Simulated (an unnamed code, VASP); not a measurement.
# The cost of calculations on Be9SeS8

The system is an interface cell of composition Be9SeS8. A run at the HSE06 level (18 atoms, 4×4×1 k mesh) needed 22 s in the unnamed code, on 7 threads of an Arm Neoverse V2.

Cell: 18 atoms, edges of 3.421, 3.421 and 25.376 Å, angles of 90°, 90° and 120°. Single point with forces, populations and analysis of states, run with the unnamed code. Settings: plane waves to 420 eV with PAW; a 4×4×1 k mesh; no spin polarisation. HSE06 took 22 s on 7 threads of an Arm Neoverse V2. Result: gap 3.13 eV, largest force 0.069 eV/Å.

The cell is the same as above. Single point with forces and stress, run with VASP 6.6.1. Settings: plane waves to 520 eV with PAW (Be, S, Se); a 6×6×1 k mesh; no spin polarisation; PBEsol. Result: gap 2.10 eV, largest force 0.018 eV/Å.

The HSE06 run was launched with `dft run in.yaml --threads 7 --pin off --max-ram 13300MiB --runs-dir r --events-out ev --progress --plain`.

Each time is the wall time of a single run on a host shared with other jobs, which makes it rough. The times of the unnamed code are those of a development build of December 2026. Gaps lie between the cell's highest filled and lowest empty level on the k mesh. The results hold for the settings shown, and need not be converged.
